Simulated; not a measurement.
Mg16Si15P32 at 2 levels of theory: results, times and hardware

The system is a supercell of composition Mg16Si15P32 with a charge of −4 per cell. A run at the HSE06 level (63 atoms, 1×1×1 shifted k mesh) needed 24 s, on one NVIDIA GB300 GPU and 8 threads of an Arm Neoverse V2. Every run below took under five minutes.

Cell: 63 atoms, edges of 11.466, 11.466 and 10.082 Å, angles of 90°, 21.04 Å³ per atom. Single point with forces, populations and analysis of states, run with an electronic-structure code. Settings: plane waves to 420 eV with PAW; a 1×1×1 shifted k mesh; no spin polarisation; symmetry off. HSE06 took 24 s on one NVIDIA GB300 GPU and 8 threads of an Arm Neoverse V2. Result: gap 1.79 eV, largest force 0.382 eV/Å.

Starting cell: 63 atoms, edges of 11.466, 11.466 and 10.082 Å, angles of 90°, 21.04 Å³ per atom. Its atoms' positions may differ from those above. Relaxation of the atoms, run with an electronic-structure code. Further output: populations. Settings: plane waves to 420 eV with PAW; a 1×1×1 shifted k mesh; no spin polarisation; symmetry off. PBEsol took 66 s on 7 threads of an Arm Neoverse V2. Result: gap 1.12 eV.

The HSE06 run was launched with:
    dft run in.yaml --threads 8 --pin off --max-ram 118750MiB --runs-dir r --events-out ev --progress --plain --backend cuda --devices 0,

Each time is the wall time of a single run on a shared host, where other jobs can slow it. Other jobs may have used the GPU too. The program was a development build of December 2026, and later builds may differ in speed. Gaps lie between the cell's highest filled and lowest empty level on the k mesh. The results hold for the settings shown, and need not be converged.
